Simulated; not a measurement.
# How long does HSE06 take for Cs2AgAsF6?

The system is a crystal of composition Cs2AgAsF6. A run at the HSE06 level (10 atoms, 4×4×4 k mesh) finished in 1.8 min, on 8 threads of an Arm Neoverse V2. Every run below took under five minutes.

Cell: 10 atoms, space group Fm-3m, edges of 6.376 Å, angles of 60°, 18.33 Å³ per atom. Single points with forces, stress and bands on a path, computed with an electronic-structure code. Settings: no spin polarisation. Each run used 8 threads of an Arm Neoverse V2.

| Method | Basis | k mesh | Gap (eV) | Pressure (GPa) | Largest force (eV/Å) | Wall time | Notes |
| --- | --- | --- | --- | --- | --- | --- | --- |
| PBE | PAW, 420 eV | 6×6×6 | 2.41 | 2.7 | 0.085 | 3.8 s |  |
| r²SCAN | PAW, 500 eV | 6×6×6 | 2.83 | 0.0 | 0.001 | 4.8 s | also fields on a grid |
| HSE06 | PAW, 420 eV | 4×4×4 | 3.91 | 1.1 | 0.201 | 1.8 min |  |
| PBE0 | PAW, 420 eV | 4×4×4 | 4.65 | 0.9 | 0.194 | 1.8 min |  |

No ratio to PBE is drawn for r²SCAN, HSE06 or PBE0, since the runs differ in settings.

Starting cell: 10 atoms, space group Fm-3m, edges of 6.502 Å, angles of 60°, 19.43 Å³ per atom. Relaxation of cell and atoms, computed with an electronic-structure code. Further output: fields on a grid. Settings: plane waves to 500 eV with PAW; a 4×4×4 k mesh; no spin polarisation. r²SCAN took 10 s on 8 threads of an Arm Neoverse V2. Result: relaxed volume 18.33 Å³/atom, gap 2.83 eV.

The HSE06 run was launched with `dft run input.yaml --threads 8 --pin off --max-ram 11059MiB --backend cpu --events-out ev --progress --plain --runs-dir out`.

Each time is the wall time of a single run on a host shared with other jobs, which makes it rough. The times of the program are those of a development build of December 2026. Gaps are read on the k mesh, which can miss the band edges. Results belong to these settings; their convergence is not shown here.
